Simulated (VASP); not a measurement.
# ThSb: results and run times by method

The system is a crystal of composition ThSb. A run at the HSE06 level (2 atoms, 6×6×6 k mesh) finished in 81 min in VASP, with 1 MPI rank on an AMD EPYC (Zen 5).

Cell: 2 atoms, space group F-43m, edges of 5.001 Å, angles of 60°, 44.21 Å³ per atom. Single points, run with VASP 6.6.1.

| Method | Basis | k mesh | Gap (eV) | Pressure (GPa) | Wall time | Hardware | Notes |
| --- | --- | --- | --- | --- | --- | --- | --- |
| PBE+SOC | PAW (Sb, Th), 500 eV | 8×8×8 | – | 0.2 | 4.4 min | 1 MPI rank, Intel Xeon | noncollinear spin; also populations |
| r²SCAN | PAW (Sb, Th), 800 eV | 8×8×8 | none | 0.1 | 5.6 min | 1 MPI rank, AMD EPYC (Zen 5) | no spin polarisation |
| HSE06 | PAW (Sb, Th), 400 eV | 6×6×6 | none | −0.7 | 81 min | 1 MPI rank, AMD EPYC (Zen 5) | no spin polarisation; also fields on a grid |

No ratio to PBE+SOC is drawn for r²SCAN or HSE06, since the runs differ in hardware and settings. The times of r²SCAN and HSE06 include a first step with PBE, which took 70 s and 18 s.

Each step of the HSE06 run was launched with `mpirun -np 1 vasp_std > vasp.out`.

Each time is the wall time of a single run on a shared host, where other jobs can slow it. Results belong to these settings; their convergence is not shown here.
